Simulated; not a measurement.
# Ga2TeBr4: results and run times by method

The system is a crystal of composition Ga2TeBr4. A run at the r²SCAN level (7 atoms, 4×6×6 k mesh) needed 46 s, on 1 thread of an Intel Xeon 6975P-C (Granite Rapids). Every run below took under five minutes.

Starting cell: 7 atoms, space group Amm2, edges of 9.537, 6.162 and 6.162 Å, angles of 86.7°, 90° and 90°, 51.64 Å³ per atom. Relaxation of cell and atoms, computed with an electronic-structure code. Further output: fields on a grid. Settings: plane waves to 420 eV with PAW; a 4×6×6 k mesh; no spin polarisation. PBE took 92 s on 1 thread of an Intel Xeon 6975P-C (Granite Rapids). Result: relaxed volume 51.57 Å³/atom, gap 1.78 eV.

Another cell: 7 atoms, space group Amm2, edges of 9.537, 6.157 and 6.157 Å, angles of 86.8°, 90° and 90°, 51.57 Å³ per atom. Single point with forces and stress, computed with an electronic-structure code. Settings: plane waves to 500 eV with PAW; a 4×6×6 k mesh; no spin polarisation. r²SCAN took 46 s on 1 thread of an Intel Xeon 6975P-C (Granite Rapids). Result: gap 2.01 eV, pressure −0.4 GPa, largest force 0.133 eV/Å.

The r²SCAN run was launched with `dft run input.yaml --threads 1 --pin off --max-ram 2560MiB --backend cpu --events-out ev --progress --plain --runs-dir out`.

Each time is the wall time of a single run on a host shared with other jobs, which makes it rough. The times of the program are those of a development build of December 2026. Gaps are read on the k mesh, which can miss the band edges. Results belong to these settings; their convergence is not shown here.
